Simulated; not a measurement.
How long does CCSD(T) take for C3H8AlLi?

C3H8AlLi has 13 atoms, and is taken here as neutral and with spin multiplicity 1. A run at the CCSD(T)/def2-SVP level (109 basis functions) finished in 7.8 s, on 2 threads of an Arm Neoverse V2. Every run below took under ten seconds.

Neighbour distances include: Al–C 2.08 to 2.09 Å, Li–Al 2.54 Å, C–C 1.35 Å, Li–C 2.03 to 2.21 Å. Single points, computed with an electronic-structure code. Hardware for each run: 2 threads of an Arm Neoverse V2.

Method   Basis                       Energy (hartree)  Correlation energy (hartree)  HOMO–LUMO gap (eV)  Dipole (D)  Wall time  Notes
PBE0     def2-TZVPD (243 functions)  −368.83767        –                             5.80                6.28        8.4 s      also forces
MP2      def2-TZVPP (266 functions)  −368.32627        −0.65552                      –                   –           5.7 s      8 frozen orbitals
CCSD(T)  def2-SVP (109 functions)    −368.03703        −0.58801                      –                   –           7.8 s      8 frozen orbitals

No ratio to PBE0/def2-TZVPD is drawn for MP2/def2-TZVPP or CCSD(T)/def2-SVP, since the runs differ in settings.

The CCSD(T)/def2-SVP run was launched with:
    dft run input.yaml --threads 2 --pin off --max-ram 4350MiB --events-out events.jsonl --progress --plain --runs-dir runs

Each time is the wall time of a single run on a host shared with other jobs, which makes it rough. The times of the program are those of a development build of December 2026. Unless noted, its times include a search for a lower state from other starts. The results hold for the settings shown, and need not be converged.
